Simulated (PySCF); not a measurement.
Timings for B2SiPH5F2: PBE, B3LYP and more

B2SiPH5F2 (SMILES BP[SiH2]B(F)F) has 11 atoms, and is taken here as neutral and with spin multiplicity 1. An NMR calculation at the B3LYP/pcSseg-2 level (300 basis functions) took 60 s in PySCF, on 1 thread of an Arm Neoverse N1. Every run below took under five minutes.

Neighbour distances include: Si–P 2.25 Å, B–P 1.86 Å, B–Si 2.03 Å, B–F 1.32 Å. NMR calculations, run with PySCF 2.14.0 (with in-house routines). Settings: pcSseg-2 (300 functions); density fitting. Hardware for each run: 1 thread of an Arm Neoverse N1.

Method   Mean H shielding (ppm)  HOMO–LUMO gap (eV)  Wall time
BP86     25.38                   3.53                70 s
PBE      25.28                   3.50                70 s
B3LYP    25.74                   5.02                60 s
PBE0     25.45                   5.40                59 s
ωB97X-D  25.70                   8.96                82 s

With matching settings and hardware, PBE0 took about 0.85 times as long as PBE. A ratio under one can come from fewer iterations or a quieter host. No ratio to PBE is drawn for ωB97X-D, because of possibly different loads on the hosts.

Times are wall-clock times, each measured once on a host shared with other jobs, which makes it rough. The results hold for the settings shown, and need not be converged.
